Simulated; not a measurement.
The cost of calculations on GeSiNH6Cl

GeSiNH6Cl has 10 atoms, and is taken here as neutral and with spin multiplicity 1. A run at the r²SCAN-D4/def2-SVP level (112 basis functions) needed 1.1 s, on 2 threads of an Intel Xeon 6975P-C (Granite Rapids). Every run below took under ten seconds.

Neighbour distances include: Ge–N 2.37 Å, Si–Cl 2.02 Å, Si–N 1.75 Å, Ge–H 1.63 Å. Single points, run with an electronic-structure code. Hardware for each run: 2 threads of an Intel Xeon 6975P-C (Granite Rapids).

Method     Basis                     Energy (hartree)  HOMO–LUMO gap (eV)  Wall time  Notes
r²SCAN-D4  def2-SVP (112 functions)  −2884.46069       3.82                1.1 s      no search from other starts
HF         STO-3G (47 functions)     −2849.17125       –                   0.20 s

No cost ratio is given, since the runs differ in settings.

The r²SCAN-D4/def2-SVP run was launched with:
    dft run input.yaml --threads 2 --pin off --max-ram 4350MiB --events-out events.jsonl --progress --plain --runs-dir runs

Times are wall-clock times, each measured once on a shared host, where other jobs can slow it. The times of the program are those of a development build of December 2026. Unless noted, its times include a search for a lower state from other starts. The results hold for the settings shown, and need not be converged.
